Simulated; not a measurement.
# How long does HSE06 take for Hf32SeO63?

The system is a supercell of composition Hf32SeO63 with a charge of −1 per cell. A run at the HSE06 level (96 atoms, 1×1×1 shifted k mesh) needed 1.7 min, on one NVIDIA GB200 GPU and 8 threads of an Arm Neoverse V2. Every run below took under five minutes.

Cell: 96 atoms, edges of 10.457, 10.035 and 10.083 Å, angles of 90°, 11.02 Å³ per atom. Single point with forces, populations and analysis of states, run with an electronic-structure code. Settings: plane waves to 420 eV with PAW; a 1×1×1 shifted k mesh; spin-polarised; symmetry off. HSE06 took 1.7 min on one NVIDIA GB200 GPU and 8 threads of an Arm Neoverse V2. Result: gap 1.48 eV, largest force 0.396 eV/Å, net moment 1.00 μB.

Starting cell: 96 atoms, edges of 10.457, 10.035 and 10.083 Å, angles of 90°, 11.02 Å³ per atom. Its atoms' positions may differ from those above. Relaxation of the atoms, computed with an electronic-structure code. Further output: populations. Settings: plane waves to 420 eV with PAW; a 1×1×1 shifted k mesh; spin-polarised; symmetry off. PBEsol took 19 s on one NVIDIA GB200 GPU and 8 threads of an Arm Neoverse V2. Result: gap 0.53 eV, net moment 1.00 μB.

The HSE06 run was launched with `dft run in.yaml --threads 8 --pin off --max-ram 118750MiB --runs-dir r --events-out ev --progress --plain --backend cuda --devices 0, --max-vram 170GiB`.

Times are wall-clock times, each measured once on a shared host, where other jobs can slow it. Other jobs may have used the GPU too. The times of the program are those of a development build of December 2026. With spin, its times can include a search for a lower state. Gaps lie between the cell's highest filled and lowest empty level on the k mesh. The results hold for the settings shown, and need not be converged.
